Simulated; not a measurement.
# Hg2O2 at 10 levels of theory: results, times and hardware

Hg2O2 has 4 atoms, and is taken here with a charge of −1 and with spin multiplicity 2. A run at the CCSD(T)/def2-SVPD level (116 basis functions) took 3.1 min, on 4 threads of an Arm Neoverse V1, building on an earlier run. Every run below took under five minutes.

Neighbour distances: O–O 1.33 Å. No bond of normal length joins Hg, Hg and O2, which come within 2.67 Å. Single points, run with an electronic-structure code. Settings: unrestricted; no search from other starts; core potential; started from an earlier run. Hardware for each run: 4 threads of an Arm Neoverse V1.

| Method | Basis | Energy (hartree) | Correlation energy (hartree) | Wall time | Notes |
| --- | --- | --- | --- | --- | --- |
| PBE-D4 | def2-TZVPD (172 functions) | −457.41749 | – | 5.0 s | also forces |
| B97M-V | def2-TZVPD (172 functions) | −457.40945 | – | 35 s |  |
| r²SCAN-D4 | def2-TZVPD (172 functions) | −457.54352 | – | 20 s |  |
| HSE06-D4 | def2-TZVPD (172 functions) | −457.30279 | – | 11 s |  |
| PBE0-D4 | def2-TZVPD (172 functions) | −457.31019 | – | 12 s |  |
| r²SCAN0-D4 | def2-TZVPD (172 functions) | −457.38971 | – | 22 s |  |
| B2PLYP | def2-TZVPD (172 functions) | −457.00232 | – | 13 s | 2 frozen orbitals |
| MP2 | def2-TZVPD (172 functions) | −456.16911 | −1.39237 | 4.8 s | 2 frozen orbitals |
| RPA@PBE | def2-TZVPD (172 functions) | −456.57310 | −1.87900 | 8.0 s | 2 frozen orbitals |
| CCSD(T) | def2-SVPD (116 functions) | −455.73908 | −1.14917 | 3.1 min | 2 frozen orbitals |

No ratio to PBE-D4/def2-TZVPD is drawn for the higher levels, since the runs differ in settings. The highest filled level lies above zero in at least one run, where the extra charge is then held only by the finite basis.

The CCSD(T)/def2-SVPD run was launched with `dft run in.yaml --threads 4 --pin off --events-out ev --progress --plain --max-ram 3916MiB`.

Times are wall-clock times, each measured once on a shared host, where other jobs can slow it. The times of the program are those of a development build of December 2026. The results hold for the settings shown, and need not be converged.
